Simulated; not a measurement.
# The cost of calculations on CHGeNaSi

CHGeNaSi (SMILES [CH]1=[Ge]2[Na-][Si+]12) has 5 atoms, and is taken here as neutral and with spin multiplicity 1. A run at the CCSD(T)/def2-TZVP level (154 basis functions) finished in 66 s, on 2 threads of an Intel Xeon at 2.5 GHz (Skylake/Cascade Lake).

Neighbour distances include: Ge–Si 2.64 Å, Na–Ge 2.94 Å, Ge–C 1.88 Å, Na–Si 2.92 Å. Single points, run with an electronic-structure code. Hardware for each run: 2 threads of an Intel Xeon at 2.5 GHz (Skylake/Cascade Lake).
- PBE0 (def2-TZVPD, 178 functions; also forces): 11 s; energy −2566.94864 hartree, HOMO–LUMO gap 3.09 eV, dipole 6.80 D
- CCSD(T) (def2-TZVP, 154 functions; 16 frozen orbitals): 66 s; energy −2565.29194 hartree, correlation energy −0.72505 hartree

No cost ratio is given, since the runs differ in settings.

Another geometry was used too. Neighbour distances include: Ge–Si 2.71 Å, Na–Ge 2.82 Å, Ge–C 1.84 Å, Na–Si 2.81 Å. Single point, run with an electronic-structure code. Settings: def2-SVP (84 functions); no search from other starts. r²SCAN-D4 took 2.6 s on 2 threads of an Intel Xeon at 2.5 GHz (Skylake/Cascade Lake). Result: energy −2566.92973 hartree.

The CCSD(T)/def2-TZVP run was launched with `dft run input.yaml --threads 2 --pin off --max-ram 4350MiB --events-out events.jsonl --progress --plain --runs-dir runs`.

Times are wall-clock times, each measured once on a host shared with other jobs, which makes it rough. The times of the program are those of a development build of December 2026. Unless noted, its times include a search for a lower state from other starts. Results belong to these settings; their convergence is not shown here.
